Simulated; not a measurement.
# How long does HSE06 take for Al48N47O?

The system is a supercell of composition Al48N47O with a charge of +1 per cell. A run at the HSE06 level (96 atoms, 1×1×1 shifted k mesh) finished in 22 s, on one NVIDIA GB300 GPU and 8 threads of an Arm Neoverse V2. Every run below took under a minute.

Cell: 96 atoms, edges of 9.341, 10.787 and 9.967 Å, angles of 90°, 10.46 Å³ per atom. Single point with forces, populations and analysis of states, run with an electronic-structure code. Settings: plane waves to 420 eV with PAW; a 1×1×1 shifted k mesh; no spin polarisation; symmetry off. HSE06 took 22 s on one NVIDIA GB300 GPU and 8 threads of an Arm Neoverse V2. Result: gap 6.25 eV, largest force 0.052 eV/Å.

Starting cell: 96 atoms, edges of 9.341, 10.787 and 9.967 Å, angles of 90°, 10.46 Å³ per atom. Its atoms' positions may differ from those above. Relaxation of the atoms, computed with an electronic-structure code. Further output: populations. Settings: plane waves to 420 eV with PAW; a 1×1×1 shifted k mesh; no spin polarisation; symmetry off. PBEsol took 5.2 s on one NVIDIA GB300 GPU and 8 threads of an Arm Neoverse V2. Result: gap 4.78 eV.

The HSE06 run was launched with `dft run in.yaml --threads 8 --pin off --max-ram 118750MiB --runs-dir r --events-out ev --progress --plain --backend cuda --devices 0,`.

Each time is the wall time of a single run on a shared host, where other jobs can slow it. Other jobs may have used the GPU too. The program was a development build of December 2026, and later builds may differ in speed. Gaps lie between the cell's highest filled and lowest empty level on the k mesh. The results hold for the settings shown, and need not be converged.
